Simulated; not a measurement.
# Timings for Si3NH9S: r²SCAN, CCSD(T) and more

Si3NH9S (SMILES N[SiH2][SiH2][SiH2]S) has 14 atoms, and is taken here as neutral and with spin multiplicity 1. A run at the CCSD(T)/def2-SVP level (131 basis functions) needed 33 s, on 2 threads of an Intel Xeon at 2.5 GHz (Skylake/Cascade Lake). Every run below took under a minute.

Neighbour distances include: Si–S 2.18 Å, Si–Si 2.35 Å, Si–N 1.74 Å, S–H 1.35 Å. Single points, run with an electronic-structure code. Each run used 2 threads of an Intel Xeon at 2.5 GHz (Skylake/Cascade Lake).

| Method | Basis | Energy (hartree) | Correlation energy (hartree) | Wall time | Notes |
| --- | --- | --- | --- | --- | --- |
| MP2 | def2-TZVPP (325 functions) | −1324.91061 | −0.77052 | 35 s | 21 frozen orbitals |
| CCSD(T) | def2-SVP (131 functions) | −1324.32702 | −0.70569 | 33 s | 21 frozen orbitals |

No ratio is drawn from the two times, since the runs differ in settings.

Another geometry was used too. Neighbour distances include: Si–S 2.17 Å, Si–Si 2.32 Å, Si–N 1.72 Å, S–H 1.32 Å. Single point, run with an electronic-structure code. Settings: def2-SVP (131 functions); no search from other starts. r²SCAN-D4 took 11 s on 2 threads of an Intel Xeon at 2.5 GHz (Skylake/Cascade Lake). Result: energy −1326.29329 hartree, HOMO–LUMO gap 4.87 eV.

The CCSD(T)/def2-SVP run was launched with `dft run input.yaml --threads 2 --pin off --max-ram 5220MiB --events-out events.jsonl --progress --plain --runs-dir runs`.

Times are wall-clock times, each measured once on a shared host, where other jobs can slow it. The times of the program are those of a development build of December 2026. Unless noted, its times include a search for a lower state from other starts. Results belong to these settings; their convergence is not shown here.
